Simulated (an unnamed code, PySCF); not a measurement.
# What CCSD(T) cost for C5H13B

C5H13B (SMILES CBCC(C)C) has 19 atoms, and is taken here as neutral and with spin multiplicity 1. A run at the CCSD(T)/def2-SVP level (149 basis functions) took 27 s in the unnamed code, on 4 threads of an Arm Neoverse V1.

Neighbour distances: C–C 1.53 to 1.54 Å, B–C 1.57 to 1.58 Å, C–H 1.09 to 1.10 Å, B–H 1.17 Å. NMR calculations, run with PySCF 2.14.0 (with in-house routines). Settings: density fitting. Each run used 1 thread of an AMD EPYC 7B13 (Zen 3).
- KT2 (pcSseg-1, 167 functions; continuum solvent, dimethylsulfoxide): mean C shielding 156.6 ppm, mean H shielding 29.78 ppm, HOMO–LUMO gap 5.16 eV
- LC-ωPBE (def2-SVP, 149 functions): mean C shielding 175.4 ppm, mean H shielding 30.14 ppm, HOMO–LUMO gap 12.67 eV

Another geometry was used too. Neighbour distances: C–C 1.53 to 1.54 Å, B–C 1.57 Å, C–H 1.10 to 1.12 Å, B–H 1.22 Å. Single points, run with the unnamed code. Each run used 4 threads of an Arm Neoverse V1.
- MP2 (def2-TZVPP, 368 functions; 6 frozen orbitals): 8.1 s; energy −222.66364 hartree, correlation energy −0.98937 hartree
- CCSD(T) (def2-SVP, 149 functions; 6 frozen orbitals): 27 s; energy −222.36099 hartree, correlation energy −0.92357 hartree

No cost ratio is given, since the runs differ in settings.

Another geometry was used too. Neighbour distances: C–C 1.53 Å, B–C 1.57 to 1.58 Å, C–H 1.09 to 1.10 Å, B–H 1.18 Å. Single point, computed with the unnamed code. Settings: def2-SVP (149 functions); no search from other starts. r²SCAN-D4 took 1.9 s on 4 threads of an Arm Neoverse V1. Result: energy −222.89489 hartree.

The CCSD(T)/def2-SVP run was launched with `dft run input.yaml --threads 4 --pin off --max-ram 7830MiB --events-out events.jsonl --progress --plain --runs-dir runs`.

Each time is the wall time of a single run on a shared host, where other jobs can slow it. The unnamed code was a development build of December 2026, and later builds may differ in speed. Unless noted, its times include a search for a lower state from other starts. Results belong to these settings; their convergence is not shown here.
